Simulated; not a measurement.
# Timings for Ti8WN6: LDA, r²SCAN and more

The system is a supercell of composition Ti8WN6. A run at the r²SCAN level (15 atoms, 4×4×4 k mesh) finished in 15 s, on 4 threads of an Intel Xeon 6975P-C (Granite Rapids). Every run below took under a minute.

Cell: 15 atoms, edges of 6.006 Å, angles of 60°, 10.21 Å³ per atom. Single points with forces, run with an electronic-structure code. Settings: a 4×4×4 k mesh; no spin polarisation. Each one ran with 4 threads of an Intel Xeon 6975P-C (Granite Rapids).

| Method | Basis | Gap (eV) | Largest force (eV/Å) | Wall time |
| --- | --- | --- | --- | --- |
| LDA | PAW (an earlier set), 420 eV | none | 0.366 | 7.4 s |
| PBEsol | PAW (an earlier set), 420 eV | none | 0.197 | 8.5 s |
| r²SCAN | PAW (an earlier set), 500 eV | none | 0.395 | 15 s |

No ratio to LDA is drawn for r²SCAN, since the runs differ in settings.

The r²SCAN run was launched with `dft run input.yaml --threads 4 --pin off --max-ram 9420MiB --backend cpu --events-out ev --progress --plain --runs-dir out`.

Times are wall-clock times, each measured once on a shared host, where other jobs can slow it. The times of the program are those of a development build of December 2026. The results hold for the settings shown, and need not be converged.
